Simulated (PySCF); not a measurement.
# PrNH3F3 at 2 levels of theory: results, times and hardware

PrNH3F3 has 8 atoms, and is taken here with a charge of +1 and with spin multiplicity 1. A run at the TPSSh level (101 basis functions) needed 5.1 s in PySCF, on 2 threads of an AMD EPYC 9B45 (Zen 5), building on an earlier run. Every run below took under ten seconds.

Neighbour distances: Pr–F 1.99 Å, Pr–N 2.49 Å, N–H 1.03 Å. Single points with forces, run with PySCF 2.14.0. Settings: Pr lcecp-2-SVP with ECP47, F def2-SVP, N def2-SVP, H def2-SVP (101 functions); density fitting; one f electron in the core, outside the multiplicity; started from an earlier run. Each one ran with 2 threads of an AMD EPYC 9B45 (Zen 5).

| Method | Energy (hartree) | HOMO–LUMO gap (eV) | Wall time |
| --- | --- | --- | --- |
| TPSSh | −395.09148 | 7.95 | 5.1 s |
| ωB97X | −395.01249 | 14.00 | 4.6 s |

No ratio is drawn from the two times, because of a start from an earlier run.

The TPSSh run was launched with `OMP_NUM_THREADS=2 python run.py`.

Each time is the wall time of a single run on a shared host, where other jobs can slow it. Results belong to these settings; their convergence is not shown here.
